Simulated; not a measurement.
# Timings for C10H16CrN2O2: PBE, B3LYP and more

C10H16CrN2O2 has 31 atoms, and is taken here with a charge of +1 and with spin multiplicity 4, which need not be its ground state. A run at the B3LYP-D4/def2-TZVP level (575 basis functions) took 5.5 s, on one NVIDIA H100 GPU and 2 threads of an AMD EPYC 7R13 (Zen 3), building on an earlier run. Every run below took under a minute.

Neighbour distances include: Cr–O 1.96 Å, Cr–N 1.99 Å, C–O 1.29 Å, C–N 1.33 Å. Single points, computed with an electronic-structure code. Settings: def2-TZVP (575 functions); unrestricted; no search from other starts; density fitting; started from an earlier run. Each run used one NVIDIA H100 GPU and 2 threads of an AMD EPYC 7R13 (Zen 3).

| Method | Energy (hartree) | Wall time |
| --- | --- | --- |
| PBE-D4 | −1694.31333 | 5.5 s |
| r²SCAN-D4 | −1694.93819 | 7.0 s |
| B3LYP-D4 | −1695.37923 | 5.5 s |
| CAM-B3LYP-D4 | −1695.04144 | 10 s |
| r²SCANh-D4 | −1694.88219 | 7.0 s |

No ratio to PBE-D4 is drawn for the higher levels, because of a start from an earlier run. ⟨S²⟩ of the unrestricted determinant reaches 4.18, against 3.75 for a pure spin state.

The B3LYP-D4 run was launched with `dft run in.yaml --threads 2 --pin off --events-out ev --progress --plain --max-ram 22528MiB --backend cuda --devices 0, --max-vram 18GiB`.

Times are wall-clock times, each measured once on a shared host, where other jobs can slow it. Other jobs may have used the GPU too. The program was a development build of December 2026, and later builds may differ in speed. Results belong to these settings; their convergence is not shown here.
